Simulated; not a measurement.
How long does PBE0 take for C9H24AsIn?

C9H24AsIn has 35 atoms, and is taken here with a charge of +1 and with spin multiplicity 2. A run at the PBE0-D4/def2-SVP level (304 basis functions) finished in 94 s, on 4 threads of an AMD EPYC 7R43 (Zen 3).

Neighbour distances include: In–As 2.87 Å, In–C 2.21 Å, C–As 1.95 Å, C–C 1.53 Å. Single points, run with an electronic-structure code. Settings: def2-SVP (304 functions); unrestricted; no search from other starts; core potential. Hardware for each run: 4 threads of an AMD EPYC 7R43 (Zen 3).

Method   Energy (hartree)  Wall time  Notes
PBE-D4   −2781.76302       21 s       started from an earlier run
PBE0-D4  −2781.90181       94 s

No ratio is drawn from the two times, since the runs differ in settings.

The PBE0-D4 run was launched with:
    dft run in.yaml --threads 4 --pin off --events-out ev --progress --plain --max-ram 6963MiB

Times are wall-clock times, each measured once on a host shared with other jobs, which makes it rough. The times of the program are those of a development build of December 2026. Results belong to these settings; their convergence is not shown here.
